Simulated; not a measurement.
# How long does CCSD(T) take for CH4AlI?

CH4AlI (SMILES [CH3][AlH][I]) has 7 atoms, and is taken here as neutral and with spin multiplicity 3, which need not be its ground state. A run at the CCSD(T)/def2-SVP level (78 basis functions) took 99 s, on 1 thread of an Arm Neoverse V2.

Neighbour distances: Al–I 2.48 Å, Al–C 1.94 Å, Al–H 1.58 Å, C–H 1.09 to 1.10 Å. Single points, run with an electronic-structure code. Settings: def2-SVP (78 functions); unrestricted; core potential. Each one ran with 1 thread of an Arm Neoverse V2.

| Method | Energy (hartree) | Correlation energy (hartree) | Wall time | Notes |
| --- | --- | --- | --- | --- |
| SVWN5 | −578.57294 | – | 8.4 s |  |
| revPBE | −580.40989 | – | 15 s |  |
| r²SCAN | −580.49428 | – | 42 s |  |
| HF | −578.54364 | – | 15 s |  |
| B3LYP | −580.54188 | – | 21 s |  |
| PBE0 | −580.27137 | – | 21 s |  |
| ωB97M-V | −580.33772 | – | 3.0 min |  |
| PBE-QIDH | −579.85606 | – | 39 s | 10 frozen orbitals |
| MP2 | −578.85782 | −0.31418 | 19 s | 10 frozen orbitals |
| RPA@PBE | −579.10130 | −0.59980 | 29 s | 10 frozen orbitals |
| CCSD(T) | −578.91208 | −0.36844 | 99 s | 10 frozen orbitals |

No ratio to SVWN5 is drawn for the higher levels, because of different settings or searches for a lower state. MP2 gives 85 % of the correlation energy of CCSD(T).

The CCSD(T) run was launched with `dft run in.yaml --threads 1 --pin off --max-ram 2610MiB --events-out events.jsonl --progress --plain --runs-dir runs`.

Times are wall-clock times, each measured once on a shared host, where other jobs can slow it. The times of the program are those of a development build of December 2026. Unless noted, its times include a search for a lower state from other starts. Results belong to these settings; their convergence is not shown here.
